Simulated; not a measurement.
# How long does HSE06 take for CdZnSe2?

The system is a crystal of composition CdZnSe2. A run at the HSE06 level (16 atoms, 4×4×2 k mesh) took 21 min, on 8 threads of an Intel Xeon at 2.7 GHz.

Cell: 16 atoms, space group Cm, edges of 7.154, 7.207 and 8.238 Å, angles of 90°, 106.7° and 99.3°, 25.06 Å³ per atom. Single points with forces, stress and bands on a path, run with an electronic-structure code. Settings: plane waves to 420 eV with PAW; no spin polarisation.
- PBEsol (4×4×4 mesh): 78 s on 4 threads of an Intel Xeon 6975P-C (Granite Rapids); gap 0.74 eV, pressure 0.0 GPa, largest force 0.001 eV/Å
- HSE06 (4×4×2 mesh): 21 min on 8 threads of an Intel Xeon at 2.7 GHz; gap 1.89 eV, pressure 2.0 GPa, largest force 0.051 eV/Å

No cost ratio is given, since the runs differ in hardware and settings.

The HSE06 run was launched with `dft run input.yaml --threads 8 --pin off --max-ram 20480MiB --backend cpu --events-out ev --progress --plain --runs-dir out`.

Each time is the wall time of a single run on a shared host, where other jobs can slow it. The program was a development build of December 2026, and later builds may differ in speed. Gaps are read on the k mesh, which can miss the band edges. Results belong to these settings; their convergence is not shown here.
